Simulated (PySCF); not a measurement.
# How long does WP04 take for C2H13BN2Si2?

C2H13BN2Si2 (SMILES CB(C)N[SiH2]N[SiH3]) has 20 atoms, and is taken here as neutral and with spin multiplicity 1. An NMR calculation at the WP04/pcSseg-1 level (198 basis functions) took 20 s in PySCF, on 1 thread of an Intel Xeon 6975P-C (Granite Rapids). Every run below took under a minute.

Neighbour distances include: Si–N 1.73 Å, B–N 1.40 Å, B–C 1.59 Å, Si–H 1.46 to 1.47 Å. NMR calculation, computed with PySCF 2.14.0 (with in-house routines). Settings: pcSseg-1 (198 functions); density fitting; continuum solvent, tetrahydrofuran. WP04 took 20 s on 1 thread of an Intel Xeon 6975P-C (Granite Rapids). Result: mean C shielding 169.2 ppm, mean H shielding 29.90 ppm, HOMO–LUMO gap 7.21 eV.

Another geometry was used too. Neighbour distances include: Si–N 1.74 to 1.76 Å, B–N 1.43 Å, B–C 1.58 Å, Si–H 1.45 Å. NMR calculation, computed with PySCF 2.14.0 (with in-house routines). Settings: pcSseg-1 (198 functions); density fitting; continuum solvent, chloroform. BP86 took 17 s on 1 thread of an Intel Xeon 6975P-C (Granite Rapids). Result: mean C shielding 173.7 ppm, mean H shielding 29.19 ppm, HOMO–LUMO gap 5.33 eV.

Times are wall-clock times, each measured once on a shared host, where other jobs can slow it. Results belong to these settings; their convergence is not shown here.
